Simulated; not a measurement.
Timings for MgIn15O24: PBE, HSE06 and more

The system is a supercell of composition MgIn15O24. A run at the HSE06 level (40 atoms, 1×1×1 shifted k mesh) needed 1.8 min, on 8 threads of an Intel Xeon 6975P-C (Granite Rapids), building on an earlier run.

Cell: 40 atoms, edges of 8.910 Å, angles of 109.5°, 13.61 Å³ per atom. Single points with forces, computed with an electronic-structure code. Settings: a 1×1×1 shifted k mesh; spin-polarised; total moment held. Each run used 8 threads of an Intel Xeon 6975P-C (Granite Rapids).

Method  Basis                         Gap (eV)  Largest force (eV/Å)  Net moment (μB)  Wall time  Notes
LDA     PAW (an earlier set), 420 eV  0.05      0.237                 1.00             6.6 s
PBE     PAW (an earlier set), 550 eV  0.06      0.014                 1.00             9.3 s
r²SCAN  PAW (an earlier set), 500 eV  0.09      0.158                 1.00             11 s
HSE06   PAW (an earlier set), 420 eV  0.51      0.226                 1.00             1.8 min    started from an earlier run; also populations, field gradients and analysis of states

No ratio to PBE is drawn for r²SCAN or HSE06, since the runs differ in settings. From LDA to HSE06 the gap goes from 0.05 to 0.51 eV. At one k point in this cell, the results of HSE06 may be off.

The HSE06 run was launched with:
    dft run input.yaml --threads 8 --pin off --max-ram 18841MiB --backend cpu --events-out ev --progress --plain --runs-dir out

Times are wall-clock times, each measured once on a host shared with other jobs, which makes it rough. The times of the program are those of a development build of December 2026. With spin, its times can include a search for a lower state. Gaps lie between the cell's highest filled and lowest empty level on the k mesh. The 1×1×1 mesh is coarse, and a denser one would cost more. The results hold for the settings shown, and need not be converged.
